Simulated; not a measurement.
The cost of calculations on CaCu4Al8

The system is a crystal of composition CaCu4Al8. A run at the r²SCAN level (13 atoms, 8×8×8 k mesh) finished in 55 s, on 1 thread of an AMD EPYC 9R45 (Zen 5).

Cell: 13 atoms, space group I4/mmm, edges of 6.702 Å, angles of 98.3°, 98.3° and 135.3°, 15.07 Å³ per atom. Single points with forces and stress, computed with an electronic-structure code. Settings: no spin polarisation.

Method  Basis        k mesh  Gap (eV)  Pressure (GPa)  Largest force (eV/Å)  Wall time  Hardware                         Notes
PBE     PAW, 420 eV  4×4×4   none      2.9             0.095                 13 s       1 thread, Arm Neoverse V1
r²SCAN  PAW, 500 eV  8×8×8   none      0.2             0.071                 55 s       1 thread, AMD EPYC 9R45 (Zen 5)  also populations and field gradients

No cost ratio is given, since the runs differ in hardware and settings.

The r²SCAN run was launched with:
    dft run input.yaml --threads 1 --pin off --max-ram 2560MiB --backend cpu --events-out ev --progress --plain --runs-dir out

Each time is the wall time of a single run on a host shared with other jobs, which makes it rough. The times of the program are those of a development build of December 2026. The results hold for the settings shown, and need not be converged.
